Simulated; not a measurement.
C4H6F4S at 3 levels of theory: results, times and hardware

C4H6F4S (SMILES FCSCCC(F)(F)F) has 15 atoms, and is taken here as neutral and with spin multiplicity 1. A run at the CCSD(T)/def2-SVP level (160 basis functions) needed 95 s, on 4 threads of an Arm Neoverse V1. Every run below took under five minutes.

Neighbour distances: C–S 1.79 to 1.81 Å, C–F 1.33 to 1.37 Å, C–C 1.51 to 1.52 Å, C–H 1.10 Å. Single points, run with an electronic-structure code. Each one ran with 4 threads of an Arm Neoverse V1.

Method   Basis                       Energy (hartree)  Correlation energy (hartree)  Wall time  Notes
MP2      def2-TZVPP (374 functions)  −952.34591        −1.83490                      19 s       13 frozen orbitals
CCSD(T)  def2-SVP (160 functions)    −951.20581        −1.50856                      95 s       13 frozen orbitals

No ratio is drawn from the two times, since the runs differ in settings.

Another geometry was used too. Neighbour distances: C–S 1.81 to 1.82 Å, C–F 1.34 to 1.36 Å, C–C 1.52 Å, C–H 1.09 Å. Single point, computed with an electronic-structure code. Settings: def2-SVP (160 functions); no search from other starts. r²SCAN-D4 took 2.6 s on 4 threads of an Arm Neoverse V1. Result: energy −952.77887 hartree.

The CCSD(T)/def2-SVP run was launched with:
    dft run input.yaml --threads 4 --pin off --max-ram 7830MiB --events-out events.jsonl --progress --plain --runs-dir runs

Times are wall-clock times, each measured once on a host shared with other jobs, which makes it rough. The program was a development build of December 2026, and later builds may differ in speed. Unless noted, its times include a search for a lower state from other starts. Results belong to these settings; their convergence is not shown here.
